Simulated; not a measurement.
# CH6BGaO at 2 levels of theory: results, times and hardware

CH6BGaO (SMILES BC[O][GaH2]) has 10 atoms, and is taken here as neutral and with spin multiplicity 3, which need not be its ground state. A run at the B3LYP-D3(BJ)-ATM/STO-3G level (39 basis functions) finished in 3.7 s, on 4 threads of an Intel Xeon Platinum 8488C (Sapphire Rapids).

Neighbour distances include: Ga–O 1.79 Å, C–O 1.41 Å, B–C 1.55 Å, Ga–H 1.55 to 1.57 Å. Single points, run with an electronic-structure code. Each run used 4 threads of an Intel Xeon Platinum 8488C (Sapphire Rapids).

| Method | Basis | Energy (hartree) | Dipole (D) | Wall time | Notes |
| --- | --- | --- | --- | --- | --- |
| HF | aug-pcseg-2 (335 functions) | −2064.01999 | – | 58 s | restricted open-shell; density fitting |
| B3LYP-D3(BJ)-ATM | STO-3G (39 functions) | −2056.89113 | 1.59 | 3.7 s | unrestricted; scalar-relativistic; also forces |

No cost ratio is given, since the runs differ in settings.

The B3LYP-D3(BJ)-ATM/STO-3G run was launched with `dft run in.yaml --threads 4 --pin off --events-out ev --progress --plain --max-ram 10444MiB`.

Each time is the wall time of a single run on a shared host, where other jobs can slow it. The program was a development build of December 2026, and later builds may differ in speed. Unless noted, its times include a search for a lower state from other starts. The results hold for the settings shown, and need not be converged.
